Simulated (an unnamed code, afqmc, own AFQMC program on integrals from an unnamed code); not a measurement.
# The cost of calculations on AlHO

AlHO has 3 atoms, and is taken here as neutral and with spin multiplicity 1. A run at the CCSD(T)/def2-QZVPPD level (175 basis functions) finished in 11 s in the unnamed code, on 1 thread of an Intel Xeon Platinum 8559C (Emerald Rapids).

Neighbour distances: Al–O 1.59 Å, Al–H 1.57 Å. The geometry need not be a minimum. Single points, run with the unnamed code.

| Method | Basis | Energy (hartree) | Correlation energy (hartree) | HOMO–LUMO gap (eV) | Wall time | Hardware | Notes |
| --- | --- | --- | --- | --- | --- | --- | --- |
| PBE | 6-31G (24 functions) | −317.95615 | – | 4.22 | 0.39 s | 1 thread, Arm Neoverse V1 |  |
| B97M-V | 6-31G (24 functions) | −318.08803 | – | – | 1.7 s | 1 thread, Arm Neoverse V1 |  |
| r²SCAN | 6-31G (24 functions) | −318.10218 | – | – | 0.97 s | 1 thread, Arm Neoverse V1 |  |
| HF | 6-31G (24 functions) | −317.24625 | – | 12.41 | 0.15 s | 1 thread, Arm Neoverse V2 | no search from other starts |
| B3LYP | 6-31G (24 functions) | −318.18754 | – | – | 0.42 s | 1 thread, Arm Neoverse V1 |  |
| PBE0 | 6-31G (24 functions) | −317.96346 | – | 6.30 | 0.40 s | 1 thread, Arm Neoverse V1 |  |
| ωB97M-V | 6-31G (24 functions) | −318.12450 | – | 10.40 | 2.0 s | 1 thread, Arm Neoverse V1 |  |
| B2PLYP | 6-31G (24 functions) | −317.96421 | – | – | 0.66 s | 1 thread, Arm Neoverse V1 | 6 frozen orbitals |
| MP2 | 6-31G (24 functions) | −317.44302 | −0.19678 | – | 0.12 s | 1 thread, AMD EPYC 7R43 (Zen 3) | 6 frozen orbitals; no search from other starts |
| RPA@PBE | 6-31G (24 functions) | −317.51328 | −0.29406 | – | 0.63 s | 1 thread, Arm Neoverse V1 | 6 frozen orbitals |
| MRCISD+Q(2,2) | 6-31G (24 functions) | −317.44309 | – | – | 0.57 s | 1 thread, Arm Neoverse V1 | frozen core |
| SC-NEVPT2(2,2) | 6-31G (24 functions) | −317.43980 | – | – | 0.45 s | 1 thread, Arm Neoverse V1 | frozen core |
| CCSD(T) | 6-31G (24 functions) | −317.44765 | −0.20140 | – | 0.21 s | 1 thread, Arm Neoverse V1 | 6 frozen orbitals |
| CCSD(T) | def2-QZVPPD (175 functions) | −317.74094 | −0.36611 | – | 11 s | 1 thread, Intel Xeon Platinum 8559C (Emerald Rapids) | 6 frozen orbitals |
| BCCD(T) | 6-31G (24 functions) | −317.44826 | −0.20201 | – | 0.27 s | 1 thread, Arm Neoverse V1 | 6 frozen orbitals |
| CCSDT | 6-31G* (36 functions) | −317.56852 | −0.26842 | – | 45 s | 1 thread, AMD EPYC 7R43 (Zen 3) | 6 frozen orbitals; unrestricted; also forces |
| CCSDT(Q) | 6-31G (24 functions) | −317.45009 | −0.20383 | – | 0.84 s | 1 thread, Arm Neoverse V1 | 6 frozen orbitals |
| CCSDTQ | 6-31G (24 functions) | −317.44959 | −0.20334 | – | 9.5 s | 1 thread, Arm Neoverse V1 | 6 frozen orbitals |
| full CI | 6-31G (24 functions) | −317.44930 | – | – | 2.2 min | 1 thread, Arm Neoverse V1 | 6 frozen orbitals |

At the same numerical settings on the same kind of machine, CCSDTQ/6-31G took about 5.7 times as long as B97M-V/6-31G, and full CI/6-31G about 78 times. No ratio to B97M-V/6-31G is drawn for the other higher levels, because of different hardware or settings, a very short run or possibly different loads on the hosts. CCSDTQ/6-31G lies 1.94 millihartree below CCSD(T)/6-31G.

The geometry is the same as above. Single point, computed with afqmc (an in-house AFQMC program). Settings: aug-cc-pVDZ (59 functions); 10 correlated electrons; integrals made beforehand. AFQMC/CISD (phaseless, with the CISD trial state; statistical error 0.84 millihartree) result: energy −317.63040 hartree.

The CCSD(T)/def2-QZVPPD run was launched with `dft run in.yaml --threads 1 --pin off --events-out ev --progress --plain --max-ram 1843MiB`.

Times are wall-clock times, each measured once on a shared host, where other jobs can slow it. The times of the unnamed code are those of a development build of December 2026. Unless noted, its times include a search for a lower state from other starts. Results belong to these settings; their convergence is not shown here.
